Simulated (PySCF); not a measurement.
# What ωB97X-D and PBE0 cost for C5H14OP2

C5H14OP2 (SMILES CC(C)(C)P(C)(=O)P) has 22 atoms, and is taken here as neutral and with spin multiplicity 1. An NMR calculation at the PBE0/pcSseg-1 level (220 basis functions) finished in 89 s in PySCF, on 1 thread of an Arm Neoverse N1. Every run below took under five minutes.

Neighbour distances include: P–P 2.23 Å, P–O 1.50 Å, C–P 1.82 to 1.86 Å, C–C 1.53 Å. NMR calculations, computed with PySCF 2.14.0 (with in-house routines). Settings: pcSseg-1 (220 functions); density fitting. Each one ran with 1 thread of an Arm Neoverse N1.

| Method | Mean C shielding (ppm) | Mean H shielding (ppm) | HOMO–LUMO gap (eV) | Wall time | Notes |
| --- | --- | --- | --- | --- | --- |
| PBE0 | 159.3 | 29.86 | 7.26 | 89 s | continuum solvent, cyclohexane |
| ωB97X-D | 159.3 | 30.03 | 10.65 | 1.8 min |  |

No cost ratio is given, since the runs differ in settings.

Each time is the wall time of a single run on a host shared with other jobs, which makes it rough. The results hold for the settings shown, and need not be converged.
